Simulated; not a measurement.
# Ga64P63O at 2 levels of theory: results, times and hardware

The system is a supercell of composition Ga64P63O with a charge of −1 per cell. A run at the HSE06 level (128 atoms, 1×1×1 shifted k mesh) finished in 2.1 min, on one NVIDIA H100 GPU and 11 threads of an AMD EPYC 7R13 (Zen 3).

Cell: 128 atoms, edges of 15.382 Å, angles of 60°, 20.11 Å³ per atom. Single points with forces, populations and analysis of states, computed with an electronic-structure code. Settings: a 1×1×1 shifted k mesh; no spin polarisation; symmetry off. Hardware for each run: one NVIDIA H100 GPU and 11 threads of an AMD EPYC 7R13 (Zen 3).
- r²SCAN (plane waves to 500 eV with PAW; also fields on a grid): 15 s; gap 0.95 eV, largest force 0.062 eV/Å
- HSE06 (plane waves to 420 eV with PAW): 2.1 min; gap 1.14 eV, largest force 0.105 eV/Å

No cost ratio is given, since the runs differ in settings.

The HSE06 run was launched with `dft run in.yaml --threads 11 --pin off --max-ram 161500MiB --runs-dir r --events-out ev --progress --plain --backend cuda --devices 0, --max-vram 75GiB`.

Times are wall-clock times, each measured once on a host shared with other jobs, which makes it rough. Other jobs may have used the GPU too. The program was a development build of December 2026, and later builds may differ in speed. Gaps lie between the cell's highest filled and lowest empty level on the k mesh. The results hold for the settings shown, and need not be converged.
